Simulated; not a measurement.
YHSe: results and run times by method

The system is a crystal of composition YHSe. A relaxation of cell and atoms at the r²SCAN+rVV10 level (6 atoms, 6×4×4 k mesh) took 96 s, on 2 threads of an Arm Neoverse V1.

Starting cell: 6 atoms, space group Pmmn, edges of 3.791, 5.576 and 6.308 Å, angles of 90°, 22.22 Å³ per atom. Relaxation of cell and atoms, computed with an electronic-structure code. Further output: fields on a grid. Settings: plane waves to 500 eV with PAW; a 6×4×4 k mesh; no spin polarisation. r²SCAN+rVV10 took 96 s on 2 threads of an Arm Neoverse V1. Result: relaxed volume 22.62 Å³/atom, gap 1.44 eV.

Starting cell: 6 atoms, space group P1, edges of 3.717, 5.577 and 6.330 Å, angles of 89.4°, 91.2° and 89.3°, 21.86 Å³ per atom. Relaxation of cell and atoms, run with an electronic-structure code. Further output: fields on a grid. Settings: plane waves to 420 eV with PAW; a 4×4×4 k mesh; no spin polarisation. PBEsol took 2.2 min on 2 threads of an Arm Neoverse V1. Result: relaxed volume 18.74 Å³/atom, gap 1.12 eV.

The r²SCAN+rVV10 run was launched with:
    dft run input.yaml --threads 2 --pin off --max-ram 2211MiB --backend cpu --events-out ev --progress --plain --runs-dir out

Each time is the wall time of a single run on a shared host, where other jobs can slow it. The program was a development build of December 2026, and later builds may differ in speed. Gaps are read on the k mesh, which can miss the band edges. Results belong to these settings; their convergence is not shown here.
